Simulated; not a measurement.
# C4H5N3S: results and run times by method

C4H5N3S (SMILES C=CCc1nnsn1) has 13 atoms, and is taken here as neutral and with spin multiplicity 1. A run at the r²SCAN-D4/def2-SVP level (141 basis functions) finished in 1.8 s, on 4 threads of an Arm Neoverse V2.

Neighbour distances include: N–S 1.61 to 1.65 Å, N–N 1.26 Å, C–N 1.32 to 1.35 Å, C–C 1.32 to 1.50 Å. Single points, run with an electronic-structure code. Hardware for each run: 4 threads of an Arm Neoverse V2.
- r²SCAN-D4 (def2-SVP, 141 functions; no search from other starts): 1.8 s; energy −717.24290 hartree
- HF (STO-3G, 49 functions): 0.18 s; energy −706.83818 hartree

No cost ratio is given, since the runs differ in settings.

The r²SCAN-D4/def2-SVP run was launched with `dft run input.yaml --threads 4 --pin off --max-ram 7830MiB --events-out events.jsonl --progress --plain --runs-dir runs`.

Each time is the wall time of a single run on a host shared with other jobs, which makes it rough. The program was a development build of December 2026, and later builds may differ in speed. Unless noted, its times include a search for a lower state from other starts. Results belong to these settings; their convergence is not shown here.
